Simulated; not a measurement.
# ZrNH4SF3 at 2 levels of theory: results, times and hardware

ZrNH4SF3 has 10 atoms, and is taken here as neutral and with spin multiplicity 1. A geometry optimisation at the B3LYP-D4/def2-SVP level (125 basis functions) finished in 89 s, on 4 threads of an Arm Neoverse N1. Every run below took under five minutes.

Neighbour distances at the start: Zr–S 2.53 Å, Zr–F 1.90 to 1.91 Å, S–H 1.36 Å, N–H 1.02 to 1.04 Å. No bond of normal length joins ZrHSF3 and NH3, which come within 2.61 Å. Geometry optimisation, run with an electronic-structure code. Settings: def2-SVP (125 functions); core potential. B3LYP-D4 took 89 s on 4 threads of an Arm Neoverse N1. Result: energy −801.92162 hartree, dipole 4.68 D.

Neighbour distances at the start: Zr–S 2.54 Å, Zr–F 1.89 to 1.90 Å, S–H 1.34 Å, N–H 1.01 to 1.03 Å. No bond of normal length joins ZrHSF3 and NH3, which come within 2.61 Å. Geometry optimisation, run with an electronic-structure code. Settings: def2-SVP (125 functions); core potential. HF took 32 s on 2 threads of an AMD EPYC 7R43 (Zen 3). Result: energy −799.08818 hartree, dipole 5.02 D.

The B3LYP-D4 run was launched with `dft run input.yaml --threads 4 --pin off --max-ram 5120MiB --backend cpu --events-out ev --progress --plain --runs-dir out`.

Times are wall-clock times, each measured once on a host shared with other jobs, which makes it rough. The program was a development build of December 2026, and later builds may differ in speed. Unless noted, its times include a search for a lower state from other starts. The results hold for the settings shown, and need not be converged.
